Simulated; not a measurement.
# The cost of calculations on W3Re

The system is a crystal of composition W3Re. A relaxation of cell and atoms at the r²SCAN level (8 atoms, 8×8×8 k mesh) took 2.3 min, on 1 thread of a virtual AMD Turin (Zen 5).

Starting cell: 8 atoms, space group Pm-3n, edges of 5.022 Å, angles of 90°, 15.84 Å³ per atom. Relaxations of cell and atoms, computed with an electronic-structure code. Settings: an 8×8×8 k mesh; no spin polarisation.

| Method | Basis | Relaxed volume (Å³/atom) | Gap (eV) | Wall time | Hardware |
| --- | --- | --- | --- | --- | --- |
| PBE | PAW, 420 eV | 16.00 | none | 95 s | 1 thread, Intel Xeon Platinum 8375C (Ice Lake) |
| r²SCAN | PAW, 500 eV | 15.75 | none | 2.3 min | 1 thread, virtual AMD Turin (Zen 5) |

No cost ratio is given, since the runs differ in hardware and settings.

The r²SCAN run was launched with `dft run input.yaml --threads 1 --pin off --max-ram 3072MiB --backend cpu --events-out ev --progress --plain --runs-dir out`.

Each time is the wall time of a single run on a shared host, where other jobs can slow it. The program was a development build of December 2026, and later builds may differ in speed. Results belong to these settings; their convergence is not shown here.
